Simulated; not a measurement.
# B63BiN64: results and run times by method

The system is a supercell of composition B63BiN64. A run at the HSE06 level (128 atoms, 1×1×1 shifted k mesh) needed 18 s, on one NVIDIA GB200 GPU and 8 threads of an Arm Neoverse V2. Every run below took under a minute.

Cell: 128 atoms, edges of 10.199 Å, angles of 60°, 5.86 Å³ per atom. Single point with forces, populations and analysis of states, run with an electronic-structure code. Settings: plane waves to 420 eV with PAW; a 1×1×1 shifted k mesh; no spin polarisation; symmetry off. HSE06 took 18 s on one NVIDIA GB200 GPU and 8 threads of an Arm Neoverse V2. Result: gap 2.15 eV, largest force 0.319 eV/Å.

Starting cell: 128 atoms, edges of 10.199 Å, angles of 60°, 5.86 Å³ per atom. Its atoms' positions may differ from those above. Relaxation of the atoms, run with an electronic-structure code. Further output: populations. Settings: plane waves to 420 eV with PAW; a 1×1×1 shifted k mesh; no spin polarisation; symmetry off. PBEsol took 9.4 s on one NVIDIA GB200 GPU and 8 threads of an Arm Neoverse V2. Result: gap 1.13 eV.

The HSE06 run was launched with `dft run in.yaml --threads 8 --pin off --max-ram 118750MiB --runs-dir r --events-out ev --progress --plain --backend cuda --devices 0, --max-vram 170GiB`.

Times are wall-clock times, each measured once on a shared host, where other jobs can slow it. Other jobs may have used the GPU too. The program was a development build of December 2026, and later builds may differ in speed. Gaps lie between the cell's highest filled and lowest empty level on the k mesh. The 1×1×1 mesh is coarse, and a denser one would cost more. The results hold for the settings shown, and need not be converged.
